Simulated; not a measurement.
# What HF and r²SCAN cost for InGeAsH6

InGeAsH6 (SMILES [GeH2+][InH2-][AsH2]) has 9 atoms, and is taken here as neutral and with spin multiplicity 1. A run at the r²SCAN-D4/def2-SVP level (120 basis functions) finished in 1.2 s, on 2 threads of an Intel Xeon 6975P-C (Granite Rapids). Every run below took under ten seconds.

Neighbour distances include: In–As 2.60 Å, In–Ge 2.69 Å, In–H 1.77 to 1.96 Å, As–H 1.51 to 1.52 Å. Single points, run with an electronic-structure code. Hardware for each run: 2 threads of an Intel Xeon 6975P-C (Granite Rapids).

| Method | Basis | Energy (hartree) | HOMO–LUMO gap (eV) | Wall time | Notes |
| --- | --- | --- | --- | --- | --- |
| r²SCAN-D4 | def2-SVP (120 functions) | −4506.09461 | 3.57 | 1.2 s | no search from other starts; core potential |
| HF | STO-3G (69 functions) | −9947.36241 | – | 0.78 s |  |

No ratio is drawn from the two times, since the runs differ in settings.

The r²SCAN-D4/def2-SVP run was launched with `dft run input.yaml --threads 2 --pin off --max-ram 4350MiB --events-out events.jsonl --progress --plain --runs-dir runs`.

Each time is the wall time of a single run on a host shared with other jobs, which makes it rough. The times of the program are those of a development build of December 2026. Unless noted, its times include a search for a lower state from other starts. The results hold for the settings shown, and need not be converged.
